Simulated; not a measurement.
C4H5NO2Si: results and run times by method

C4H5NO2Si (SMILES O=Cc1ocnc1[SiH3]) has 13 atoms, and is taken here as neutral and with spin multiplicity 1. A run at the CCSD(T)/def2-SVP level (141 basis functions) took 22 s, on 2 threads of an Intel Xeon 6975P-C (Granite Rapids). Every run below took under a minute.

Neighbour distances include: Si–C 1.89 Å, C–O 1.22 to 1.37 Å, C–N 1.30 to 1.39 Å, C–C 1.38 to 1.45 Å. Single points, run with an electronic-structure code. Each one ran with 2 threads of an Intel Xeon 6975P-C (Granite Rapids).

Method   Basis                       Energy (hartree)  Correlation energy (hartree)  Wall time  Notes
MP2      def2-TZVPP (329 functions)  −649.00449        −1.39902                      12 s       12 frozen orbitals
CCSD(T)  def2-SVP (141 functions)    −648.30739        −1.22047                      22 s       12 frozen orbitals

No cost ratio is given, since the runs differ in settings.

Another geometry was used too. Neighbour distances include: Si–C 1.88 Å, C–O 1.20 to 1.36 Å, C–N 1.29 to 1.37 Å, C–C 1.38 to 1.45 Å. Single point, computed with an electronic-structure code. Settings: def2-SVP (141 functions); no search from other starts. r²SCAN-D4 took 1.8 s on 2 threads of an Intel Xeon 6975P-C (Granite Rapids). Result: energy −649.51349 hartree, HOMO–LUMO gap 3.39 eV.

The CCSD(T)/def2-SVP run was launched with:
    dft run input.yaml --threads 2 --pin off --max-ram 5220MiB --events-out events.jsonl --progress --plain --runs-dir runs

Each time is the wall time of a single run on a shared host, where other jobs can slow it. The program was a development build of December 2026, and later builds may differ in speed. Unless noted, its times include a search for a lower state from other starts. Results belong to these settings; their convergence is not shown here.
